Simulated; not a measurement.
# Au3H4: results and run times by method

Au3H4 has 7 atoms, and is taken here with a charge of −1 and with spin multiplicity 1. A run at the PBE0-D4/def2-TZVPD level (165 basis functions) finished in 2.1 s, on 4 threads of an Arm Neoverse V2, building on an earlier run.

Neighbour distances: Au–Au 2.66 Å, Au–H 1.59 to 1.84 Å. Single points, run with an electronic-structure code. Settings: def2-TZVPD (165 functions); no search from other starts; core potential; started from an earlier run. Each run used 4 threads of an Arm Neoverse V2.
- PBE-D4: 1.6 s; energy −409.89076 hartree, HOMO–LUMO gap 3.65 eV
- r²SCAN-D4: 3.6 s; energy −409.94763 hartree, HOMO–LUMO gap 4.06 eV
- PBE0-D4: 2.1 s; energy −409.74562 hartree, HOMO–LUMO gap 5.25 eV

No ratio to PBE-D4 is drawn for r²SCAN-D4 or PBE0-D4, because of a start from an earlier run.

The PBE0-D4 run was launched with `dft run in.yaml --threads 4 --pin off --events-out ev --progress --plain --max-ram 3916MiB`.

Times are wall-clock times, each measured once on a shared host, where other jobs can slow it. The times of the program are those of a development build of December 2026. Results belong to these settings; their convergence is not shown here.
